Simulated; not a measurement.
# Timings for C4H6CrS4: r²SCAN, PBE0 and more

C4H6CrS4 has 15 atoms, and is taken here with a charge of +1 and with spin multiplicity 2. A run at the PBE0-D4/def2-TZVP level (353 basis functions) needed 4.6 min, on 8 threads of an Arm Neoverse V2.

Neighbour distances include: Cr–S 2.19 to 2.26 Å, S–S 1.97 Å, Cr–C 2.56 Å, C–S 1.73 Å. Single points, computed with an electronic-structure code. Settings: unrestricted. Each run used 8 threads of an Arm Neoverse V2.

| Method | Basis | Energy (hartree) | Wall time | Notes |
| --- | --- | --- | --- | --- |
| r²SCAN-D4 | def2-SVP (189 functions) | −2792.16449 | 9.9 s | no search from other starts |
| HF | STO-3G (80 functions) | −2758.20402 | 30 s |  |

No cost ratio is given, since the runs differ in settings. ⟨S²⟩ of the unrestricted determinant reaches 2.88, against 0.75 for a pure spin state.

Another geometry was used too. Neighbour distances include: Cr–S 2.21 to 2.34 Å, S–S 2.01 Å, Cr–C 2.57 Å, C–S 1.74 Å. Single point, run with an electronic-structure code. Settings: def2-TZVP (353 functions); unrestricted. PBE0-D4 took 4.6 min on 8 threads of an Arm Neoverse V2. Result: energy −2792.28799 hartree.

⟨S²⟩ of the unrestricted determinant reaches 2.35, against 0.75 for a pure spin state.

The PBE0-D4/def2-TZVP run was launched with `dft run input.yaml --threads 8 --pin off --max-ram 27840MiB --events-out events.jsonl --progress --plain --runs-dir runs`.

Times are wall-clock times, each measured once on a host shared with other jobs, which makes it rough. The times of the program are those of a development build of December 2026. Unless noted, its times include a search for a lower state from other starts. Results belong to these settings; their convergence is not shown here.
